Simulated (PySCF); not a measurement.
# Si3H8S2 at 4 levels of theory: results, times and hardware

Si3H8S2 (SMILES [SiH3]S[SiH]([SiH3])S) has 13 atoms, and is taken here as neutral and with spin multiplicity 1. An NMR calculation at the B3LYP/pcSseg-1 level (160 basis functions) took 16 s in PySCF, on 1 thread of an Intel Xeon Platinum 8488C (Sapphire Rapids). Every run below took under a minute.

Neighbour distances: Si–S 2.14 to 2.16 Å, Si–Si 2.34 Å, S–H 1.35 Å, Si–H 1.49 to 1.50 Å. NMR calculations, computed with PySCF 2.14.0 (with in-house routines). Settings: pcSseg-1 (160 functions); density fitting.

| Method | Mean H shielding (ppm) | HOMO–LUMO gap (eV) | Wall time | Hardware |
| --- | --- | --- | --- | --- |
| B97-D | 27.58 | 5.00 | 21 s | 1 thread, Intel Xeon Platinum 8488C (Sapphire Rapids) |
| PBE | 27.22 | 4.89 | 22 s | 1 thread, Intel Xeon Platinum 8488C (Sapphire Rapids) |
| B3LYP | 27.60 | 6.47 | 16 s | 1 thread, Intel Xeon Platinum 8488C (Sapphire Rapids) |
| PBE0 | 27.38 | 6.86 | 15 s | 1 thread, Arm Neoverse V2 |

On like hardware and at like settings, B3LYP took about 0.75 times as long as PBE. A ratio under one can come from fewer iterations or a quieter host. No ratio to PBE is drawn for PBE0, since the runs differ in hardware.

Each time is the wall time of a single run on a shared host, where other jobs can slow it. Results belong to these settings; their convergence is not shown here.
